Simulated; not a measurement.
# What PBE and CCSD(T) cost for B2H3S

B2H3S (SMILES B[B]S) has 6 atoms, and is taken here as neutral and with spin multiplicity 2. A run at the CCSD(T)/def2-TZVPP level (146 basis functions) needed 34 s, on 2 threads of an Arm Neoverse V2. Every run below took under a minute.

Neighbour distances: B–S 1.73 Å, B–B 1.58 Å, S–H 1.35 Å, B–H 1.20 Å. Single points, run with an electronic-structure code. Settings: def2-TZVPP (146 functions); unrestricted. Hardware for each run: 2 threads of an Arm Neoverse V2.

| Method | Energy (hartree) | Correlation energy (hartree) | Wall time | Notes |
| --- | --- | --- | --- | --- |
| PBE-D4 | −449.40641 | – | 2.4 s |  |
| r²SCAN-D4 | −449.60299 | – | 4.3 s |  |
| B3LYP-D4 | −449.70034 | – | 2.5 s |  |
| PBE0-D4 | −449.45208 | – | 2.7 s |  |
| ωB97M-V | −449.60524 | – | 8.0 s |  |
| CCSD(T) | −449.04196 | −0.41477 | 34 s | 7 frozen orbitals |

No ratio to PBE-D4 is drawn for the higher levels, because of different settings or searches for a lower state.

The CCSD(T) run was launched with `dft run in.yaml --threads 2 --pin off --events-out ev --progress --plain --max-ram 4352MiB`.

Times are wall-clock times, each measured once on a host shared with other jobs, which makes it rough. The program was a development build of December 2026, and later builds may differ in speed. Unless noted, its times include a search for a lower state from other starts. Results belong to these settings; their convergence is not shown here.
